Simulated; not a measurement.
AlGe3H9 at 11 levels of theory: results, times and hardware

AlGe3H9 (SMILES [GeH3][Al]([GeH3])[GeH3]) has 13 atoms, and is taken here as neutral and with spin multiplicity 1. A run at the CCSD(T)/def2-TZVPP level (312 basis functions) needed 26 s, on one NVIDIA H100 GPU and 2 threads of an AMD EPYC 7R13 (Zen 3). Every run below took under a minute.

Neighbour distances: Al–Ge 2.48 Å, Ge–H 1.54 Å. Single points, run with an electronic-structure code. Each one ran with one NVIDIA H100 GPU and 2 threads of an AMD EPYC 7R13 (Zen 3).

Method      Basis                       Energy (hartree)  Correlation energy (hartree)  HOMO–LUMO gap (eV)  Dipole (D)  Wall time  Notes
LDA         def2-TZVPP (312 functions)  −6468.24093       –                             3.00                –           2.9 s
revPBE-D4   def2-TZVPP (312 functions)  −6478.34382       –                             3.11                –           5.5 s
B97M-V      def2-TZVPP (312 functions)  −6477.63819       –                             3.40                –           7.5 s
r²SCAN-D4   def2-TZVPP (312 functions)  −6478.79943       –                             3.47                0.08        6.0 s      also forces
HSE06-D4    def2-TZVPP (312 functions)  −6477.95046       –                             4.00                –           7.0 s
PBE0-D4     def2-TZVPP (312 functions)  −6477.95678       –                             4.76                –           6.0 s
r²SCANh-D4  def2-TZVPP (312 functions)  −6478.77473       –                             4.07                –           6.5 s
B2PLYP      def2-TZVPP (312 functions)  −6477.61448       –                             –                   –           8.5 s      32 frozen orbitals
MP2         def2-QZVPP (607 functions)  −6475.06196       −1.66793                      –                   –           12 s       32 frozen orbitals
RPA@PBE     def2-TZVPP (312 functions)  −6474.63356       −1.47284                      –                   –           4.1 s      32 frozen orbitals
CCSD(T)     def2-TZVPP (312 functions)  −6474.21585       −0.95503                      –                   –           26 s       32 frozen orbitals

No ratio to LDA/def2-TZVPP is drawn for the higher levels, because of different settings or a GPU on a shared host.

The CCSD(T)/def2-TZVPP run was launched with:
    dft run in.yaml --threads 2 --pin off --events-out ev --progress --plain --max-ram 20480MiB --backend cuda --devices 0, --max-vram 18GiB

Times are wall-clock times, each measured once on a host shared with other jobs, which makes it rough. Other jobs may have used the GPU too. The times of the program are those of a development build of December 2026. Unless noted, its times include a search for a lower state from other starts. The results hold for the settings shown, and need not be converged.
